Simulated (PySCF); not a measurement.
# C4H3N3: results and run times by method

C4H3N3 (SMILES C#Cc1cnn[nH]1) has 10 atoms, and is taken here as neutral and with spin multiplicity 1. An NMR calculation at the PBE0/pcSseg-1 level (134 basis functions) needed 9.3 s in PySCF, on 1 thread of an Arm Neoverse V2. Every run below took under a minute.

Neighbour distances include: N–N 1.28 to 1.33 Å, C–N 1.34 to 1.36 Å, C–C 1.20 to 1.40 Å, N–H 1.01 Å. NMR calculations, computed with PySCF 2.14.0 (with in-house routines). Settings: density fitting. Each run used 1 thread of an Arm Neoverse V2.

| Method | Basis | Mean C shielding (ppm) | Mean H shielding (ppm) | HOMO–LUMO gap (eV) | Wall time | Notes |
| --- | --- | --- | --- | --- | --- | --- |
| PBE0 | pcSseg-1 (134 functions) | 76.4 | 24.14 | 6.23 | 9.3 s | also field gradients |
| WP04 | ANO-RCC-VDZP (113 functions) | 80.6 | 23.76 | 5.18 | 26 s | continuum solvent, benzene |

No cost ratio is given, since the runs differ in settings.

Each time is the wall time of a single run on a host shared with other jobs, which makes it rough. The results hold for the settings shown, and need not be converged.
